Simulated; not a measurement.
# How long does r²SCAN take for W16N?

The system is a slab of composition W16N. A run at the r²SCAN level (17 atoms, 5×6×1 k mesh) finished in 13 s, on one NVIDIA H100 GPU and 2 threads of an AMD EPYC 7R13 (Zen 3). Every run below took under a minute.

Cell: 17 atoms, edges of 6.320, 5.473 and 23.203 Å, angles of 90°, 90° and 54.7°. Single points with forces, run with an electronic-structure code. Settings: a 5×6×1 k mesh; no spin polarisation. Each run used one NVIDIA H100 GPU and 2 threads of an AMD EPYC 7R13 (Zen 3).

| Method | Basis | Gap (eV) | Largest force (eV/Å) | Wall time |
| --- | --- | --- | --- | --- |
| PBE | PAW, 420 eV | none | 0.714 | 7.3 s |
| revPBE-D3(BJ) | PAW, 420 eV | none | 0.597 | 10 s |
| r²SCAN | PAW, 500 eV | none | 0.813 | 13 s |

No ratio to PBE is drawn for r²SCAN, since the runs differ in settings. The forces show that the atoms are well away from equilibrium.

Times are wall-clock times, each measured once on a host shared with other jobs, which makes it rough. Other jobs may have used the GPU too. The times of the program are those of a development build of December 2026. Results belong to these settings; their convergence is not shown here.
